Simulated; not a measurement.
How long does r²SCAN take for W3GeC2?

The system is a crystal of composition W3GeC2. A relaxation of cell and atoms at the r²SCAN level (12 atoms, 12×12×6 k mesh) finished in 4.1 min, on 2 threads of a virtual AMD Turin (Zen 5). Every run below took under five minutes.

Starting cell: 12 atoms, space group P-62c, edges of 5.216, 5.216 and 6.150 Å, angles of 90°, 90° and 120°, 12.07 Å³ per atom. Relaxation of cell and atoms, computed with an electronic-structure code. Further output: fields on a grid. Settings: plane waves to 500 eV with PAW; a 12×12×6 k mesh; no spin polarisation. r²SCAN took 4.1 min on 2 threads of a virtual AMD Turin (Zen 5). Result: relaxed volume 12.45 Å³/atom, no gap.

Starting cell: 12 atoms, space group P-62c, edges of 5.178, 5.178 and 6.159 Å, angles of 90°, 90° and 120°, 11.92 Å³ per atom. Relaxation of cell and atoms, run with an electronic-structure code. Further output: fields on a grid. Settings: plane waves to 420 eV with PAW; a 12×12×6 k mesh; no spin polarisation. PBEsol took 2.5 min on 2 threads of an Intel Xeon 6975P-C (Granite Rapids). Result: relaxed volume 12.28 Å³/atom, no gap.

The r²SCAN run was launched with:
    dft run input.yaml --threads 2 --pin off --max-ram 5120MiB --backend cpu --events-out ev --progress --plain --runs-dir out

Each time is the wall time of a single run on a host shared with other jobs, which makes it rough. The times of the program are those of a development build of December 2026. The results hold for the settings shown, and need not be converged.
